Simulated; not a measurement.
MoCl4F2 at 2 levels of theory: results, times and hardware

MoCl4F2 has 7 atoms, and is taken here with a charge of +1 and with spin multiplicity 2. A run at the PBE0/def2-SVPD level (188 basis functions) finished in 23 s, on 2 threads of an Intel Xeon Platinum 8488C (Sapphire Rapids). Every run below took under a minute.

Neighbour distances: Mo–Cl 2.28 Å, Mo–F 1.83 Å. Single point, run with an electronic-structure code. Settings: def2-SVPD (188 functions); unrestricted; core potential. PBE0 took 23 s on 2 threads of an Intel Xeon Platinum 8488C (Sapphire Rapids). Result: energy −2106.94623 hartree.

Another geometry was used too. Neighbour distances: Mo–Cl 2.26 to 2.27 Å, Mo–F 1.84 Å. Single point, computed with an electronic-structure code. Settings: def2-TZVP (250 functions); restricted open-shell; core potential. PBEsol-D4 took 22 s on 4 threads of an Intel Xeon 6975P-C (Granite Rapids). Result: energy −2104.37392 hartree.

The PBE0/def2-SVPD run was launched with:
    dft run input.yaml --threads 2 --pin off --max-ram 6090MiB --events-out events.jsonl --progress --plain --runs-dir runs

Times are wall-clock times, each measured once on a host shared with other jobs, which makes it rough. The times of the program are those of a development build of December 2026. Unless noted, its times include a search for a lower state from other starts. The results hold for the settings shown, and need not be converged.
